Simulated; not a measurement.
# Timings for Ba2ZrSnO6: PBEsol and HSE06

The system is a periodic cell of composition Ba2ZrSnO6. A run at the HSE06 level (40 atoms, 1×1×1 k mesh) needed 24 s, on one NVIDIA H100 GPU and 2 threads of an AMD EPYC 7R13 (Zen 3). Every run below took under a minute.

Cell: 40 atoms, edges of 8.301 Å, angles of 90°, 14.30 Å³ per atom. Single point with forces, populations and analysis of states, computed with an electronic-structure code. Settings: plane waves to 420 eV with PAW; a 1×1×1 k mesh; no spin polarisation. HSE06 took 24 s on one NVIDIA H100 GPU and 2 threads of an AMD EPYC 7R13 (Zen 3). Result: gap 4.53 eV, largest force 0.257 eV/Å.

Starting cell: 40 atoms, space group P1, edges of 8.296 Å, angles of 90°, 14.27 Å³ per atom. Relaxation of the atoms and part of the cell, run with an electronic-structure code. Further output: populations and fields on a grid. Settings: plane waves to 420 eV with PAW; a 1×1×1 shifted k mesh; no spin polarisation; symmetry off. PBEsol took 19 s on one NVIDIA H100 GPU and 2 threads of an AMD EPYC 7R13 (Zen 3). Result: relaxed volume 14.30 Å³/atom, gap 3.92 eV.

A busy host probably lengthened the run of PBEsol.

The HSE06 run was launched with `dft run in.yaml --threads 2 --pin off --max-ram 30400MiB --runs-dir r --events-out ev --progress --plain --backend cuda --devices 0, --max-vram 18GiB`.

Times are wall-clock times, each measured once on a host shared with other jobs, which makes it rough. Other jobs may have used the GPU too. The program was a development build of December 2026, and later builds may differ in speed. Gaps are read on the k mesh, which can miss the band edges. The 1×1×1 mesh is coarse, and a denser one would cost more. The results hold for the settings shown, and need not be converged.
